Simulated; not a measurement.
# GeSiNH6F at 2 levels of theory: results, times and hardware

GeSiNH6F (SMILES [NH3+][Ge-]([F])[SiH3]) has 10 atoms, and is taken here as neutral and with spin multiplicity 1. A run at the r²SCAN-D4/def2-SVP level (108 basis functions) needed 2.3 s, on 2 threads of an Arm Neoverse V2.

Neighbour distances include: Ge–Si 2.45 Å, Ge–F 1.88 Å, Ge–N 2.35 Å, Si–H 1.47 to 1.48 Å. Single points, run with an electronic-structure code. Each one ran with 2 threads of an Arm Neoverse V2.

| Method | Basis | Energy (hartree) | HOMO–LUMO gap (eV) | Wall time | Notes |
| --- | --- | --- | --- | --- | --- |
| r²SCAN-D4 | def2-SVP (108 functions) | −2524.14794 | 3.55 | 2.3 s | no search from other starts |
| HF | STO-3G (43 functions) | −2492.58675 | – | 0.24 s |  |

No cost ratio is given, since the runs differ in settings.

The r²SCAN-D4/def2-SVP run was launched with `dft run input.yaml --threads 2 --pin off --max-ram 4350MiB --events-out events.jsonl --progress --plain --runs-dir runs`.

Times are wall-clock times, each measured once on a host shared with other jobs, which makes it rough. The program was a development build of December 2026, and later builds may differ in speed. Unless noted, its times include a search for a lower state from other starts. Results belong to these settings; their convergence is not shown here.
